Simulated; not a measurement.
# What PBE and HSE06 cost for GeS

The system is a crystal of composition GeS. A run at the HSE06 level (2 atoms, 6×6×6 k mesh) took 13 s, on 4 threads of an Arm Neoverse V2. Every run below took under a minute.

Cell: 2 atoms, space group F-43m, edges of 4.281 Å, angles of 60°, 27.73 Å³ per atom. Single points with forces and stress, run with an electronic-structure code. Settings: a 6×6×6 k mesh; no spin polarisation.

| Method | Basis | Gap (eV) | Pressure (GPa) | Wall time | Hardware |
| --- | --- | --- | --- | --- | --- |
| PBE | PAW, 420 eV | 0.21 | 1.0 | 0.52 s | 4 threads, Arm Neoverse V1 |
| r²SCAN | PAW, 500 eV | 0.25 | 0.0 | 4.0 s | 2 threads, Arm Neoverse N1 |
| HSE06 | PAW, 420 eV | 0.62 | 0.4 | 13 s | 4 threads, Arm Neoverse V2 |

No ratio to PBE is drawn for r²SCAN or HSE06, since the runs differ in hardware and settings. The gap is 0.41 eV wider with HSE06 than with PBE.

Starting cell: 2 atoms, space group F-43m, edges of 3.785 Å, angles of 60°, 19.17 Å³ per atom. Relaxation of cell and atoms, computed with an electronic-structure code. Settings: plane waves to 500 eV with PAW; a 6×6×6 k mesh; no spin polarisation. r²SCAN took 38 s on 1 thread of an AMD EPYC (Zen 3). Result: relaxed volume 27.74 Å³/atom, gap 0.26 eV.

The HSE06 run was launched with `dft run input.yaml --threads 4 --pin off --max-ram 12288MiB --backend cpu --events-out ev --progress --plain --runs-dir out`.

Each time is the wall time of a single run on a shared host, where other jobs can slow it. The times of the program are those of a development build of December 2026. Gaps are read on the k mesh, which can miss the band edges. The results hold for the settings shown, and need not be converged.
